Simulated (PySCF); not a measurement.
# C3H5BF2S: results and run times by method

C3H5BF2S (SMILES CSC(BF)=CF) has 12 atoms, and is taken here as neutral and with spin multiplicity 1. An NMR calculation at the B3LYP/pcSseg-1 level (151 basis functions) finished in 12 s in PySCF, on 1 thread of an Arm Neoverse V1. Every run below took under a minute.

Neighbour distances include: C–S 1.76 to 1.80 Å, C–F 1.32 Å, B–F 1.32 Å, C–C 1.35 Å. NMR calculations, run with PySCF 2.14.0 (with in-house routines). Settings: pcSseg-1 (151 functions); density fitting. Hardware for each run: 1 thread of an Arm Neoverse V1.

| Method | Mean C shielding (ppm) | Mean H shielding (ppm) | HOMO–LUMO gap (eV) | Wall time |
| --- | --- | --- | --- | --- |
| KT3 | 83.1 | 27.56 | 3.02 | 20 s |
| B3LYP | 71.1 | 27.62 | 4.45 | 12 s |
| BHandHLYP | 76.0 | 27.73 | 6.85 | 12 s |
| PBE0 | 77.7 | 27.48 | 4.86 | 12 s |

On like hardware and at like settings, PBE0 took about 0.61 times as long as KT3. A ratio under one can come from fewer iterations or a quieter host.

Times are wall-clock times, each measured once on a host shared with other jobs, which makes it rough. The results hold for the settings shown, and need not be converged.
